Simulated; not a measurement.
# Hf32O63Cl at 4 levels of theory: results, times and hardware

The system is a supercell of composition Hf32O63Cl with a charge of +1 per cell. A run at the HSE06 level (96 atoms, 1×1×1 shifted k mesh) finished in 82 s, on one NVIDIA GB300 GPU and 8 threads of an Arm Neoverse V2.

Cell: 96 atoms, edges of 10.192, 10.353 and 10.541 Å, angles of 90°, 99.6° and 90°, 11.42 Å³ per atom. Single points with forces, populations and analysis of states, computed with an electronic-structure code. Settings: a 1×1×1 shifted k mesh; no spin polarisation; symmetry off.
- PBE (plane waves to 420 eV with PAW): 5.9 s on one NVIDIA H100 GPU and 4 threads of an AMD EPYC 7R13 (Zen 3); gap 4.29 eV, largest force 0.116 eV/Å
- r²SCAN (plane waves to 500 eV with PAW): 8.3 s on one NVIDIA GB300 GPU and 8 threads of an Arm Neoverse V2; gap 4.77 eV, largest force 0.120 eV/Å
- HSE06 (plane waves to 420 eV with PAW): 82 s on one NVIDIA GB300 GPU and 8 threads of an Arm Neoverse V2; gap 5.88 eV, largest force 0.199 eV/Å
- PBE0 (plane waves to 420 eV with PAW): 92 s on one NVIDIA H100 GPU and 4 threads of an AMD EPYC 7R13 (Zen 3); gap 6.65 eV, largest force 0.203 eV/Å

No ratio to PBE is drawn for r²SCAN, HSE06 or PBE0, because of different hardware or settings or a GPU on a shared host. The gap is 1.59 eV wider with HSE06 than with PBE.

The HSE06 run was launched with `dft run in.yaml --threads 8 --pin off --max-ram 118750MiB --runs-dir r --events-out ev --progress --plain --backend cuda --devices 0,`.

Each time is the wall time of a single run on a host shared with other jobs, which makes it rough. Other jobs may have used the GPU too. The program was a development build of December 2026, and later builds may differ in speed. Gaps lie between the cell's highest filled and lowest empty level on the k mesh. Results belong to these settings; their convergence is not shown here.
